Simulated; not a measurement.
# The cost of calculations on MnN2H4

MnN2H4 has 7 atoms, and is taken here as neutral and with spin multiplicity 4, which need not be its ground state. A run at the RPA@PBE/def2-TZVP level (131 basis functions) finished in 7.5 s, on 4 threads of an AMD EPYC 7571, building on an earlier run. Every run below took under a minute.

Neighbour distances: Mn–N 1.82 Å, N–H 1.01 Å. Single points, run with an electronic-structure code. Settings: def2-TZVP (131 functions); unrestricted; no search from other starts; started from an earlier run. Hardware for each run: 4 threads of an AMD EPYC 7571.

| Method | Energy (hartree) | Correlation energy (hartree) | Wall time | Notes |
| --- | --- | --- | --- | --- |
| PBE-D4 | −1262.60163 | – | 9.5 s |  |
| revPBE-D4 | −1262.84245 | – | 9.0 s |  |
| r²SCAN-D4 | −1262.87507 | – | 18 s |  |
| HF | −1261.02011 | – | 7.0 s |  |
| HSE06-D4 | −1262.58660 | – | 14 s |  |
| PBE0-D4 | −1262.59933 | – | 17 s |  |
| ωB97M-V | −1262.82367 | – | 45 s |  |
| RPA@PBE | −1262.28609 | −1.39601 | 7.5 s | 7 frozen orbitals |

No ratio to PBE-D4 is drawn for the higher levels, because of a start from an earlier run. ⟨S²⟩ of the unrestricted determinant reaches 4.74, against 3.75 for a pure spin state.

The RPA@PBE run was launched with `dft run in.yaml --threads 4 --pin off --events-out ev --progress --plain --max-ram 3916MiB`.

Each time is the wall time of a single run on a shared host, where other jobs can slow it. The times of the program are those of a development build of December 2026. The results hold for the settings shown, and need not be converged.
